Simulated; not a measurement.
# What PBE and HSE06 cost for ThRh2

The system is a crystal of composition ThRh2. A run at the HSE06 level (6 atoms, 6×6×4 k mesh) finished in 58 s, on 4 threads of an AMD EPYC 9R45 (Zen 5). Every run below took under a minute.

Cell: 6 atoms, space group P6/mmm, edges of 4.350, 4.350 and 7.686 Å, angles of 90°, 90° and 120°, 20.99 Å³ per atom. Single points with forces, stress, populations and fields on a grid, computed with an electronic-structure code. Settings: no spin polarisation. Hardware for each run: 4 threads of an AMD EPYC 9R45 (Zen 5).
- PBE (plane waves to 420 eV with PAW; 8×8×4 mesh; also bands on a path, DOS and Bader charges): 16 s; no gap, pressure 0.0 GPa
- r²SCAN (plane waves to 500 eV with PAW; 8×8×4 mesh): 4.4 s; no gap, pressure −2.1 GPa
- HSE06 (plane waves to 420 eV with PAW; 6×6×4 mesh): 58 s; no gap, pressure −3.8 GPa

No ratio to PBE is drawn for r²SCAN or HSE06, since the runs differ in settings.

Starting cell: 6 atoms, space group P6_3/mmc, edges of 4.736, 4.736 and 5.964 Å, angles of 90°, 90° and 120°, 19.31 Å³ per atom. Relaxation at fixed volume, run with an electronic-structure code. Settings: plane waves to 500 eV with PAW; an 8×8×6 k mesh; no spin polarisation. r²SCAN took 16 s on 8 threads of an Arm Neoverse V2. Result: no gap.

The HSE06 run was launched with `dft run input.yaml --threads 4 --pin off --max-ram 8192MiB --backend cpu --events-out ev --progress --plain --runs-dir out`.

Each time is the wall time of a single run on a host shared with other jobs, which makes it rough. The times of the program are those of a development build of December 2026. Results belong to these settings; their convergence is not shown here.
